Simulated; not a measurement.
# The cost of calculations on MgNH2S

MgNH2S has 5 atoms, and is taken here with a charge of −1 and with spin multiplicity 1. A run at the CCSD(T)/def2-TZVPPD level (157 basis functions) took 17 s, on 2 threads of an Arm Neoverse V2. Every run below took under a minute.

Neighbour distances: Mg–S 2.57 Å, N–S 1.79 Å, Mg–N 2.24 Å, N–H 1.01 Å. Single points, computed with an electronic-structure code. Settings: def2-TZVPPD (157 functions). Each one ran with 2 threads of an Arm Neoverse V2.

| Method | Energy (hartree) | Correlation energy (hartree) | HOMO–LUMO gap (eV) | Wall time | Notes |
| --- | --- | --- | --- | --- | --- |
| PBE-D4 | −653.94939 | – | – | 1.7 s |  |
| r²SCAN-D4 | −654.21502 | – | – | 4.0 s |  |
| B3LYP-D4 | −654.35066 | – | – | 2.6 s |  |
| PBE0-D4 | −653.99742 | – | 2.59 | 2.5 s |  |
| ωB97M-V | −654.24738 | – | – | 9.5 s |  |
| CCSD(T) | −653.46711 | −0.66014 | – | 17 s | 7 frozen orbitals |

On like hardware and at like settings, r²SCAN-D4 took about 2.3 times as long as PBE-D4, ωB97M-V about 5.6 times and CCSD(T) about 10 times. The highest filled level lies above zero in at least one run, where the extra charge is then held only by the finite basis.

The CCSD(T) run was launched with `dft run in.yaml --threads 2 --pin off --events-out ev --progress --plain --max-ram 4352MiB`.

Times are wall-clock times, each measured once on a host shared with other jobs, which makes it rough. The program was a development build of December 2026, and later builds may differ in speed. Unless noted, its times include a search for a lower state from other starts. The results hold for the settings shown, and need not be converged.
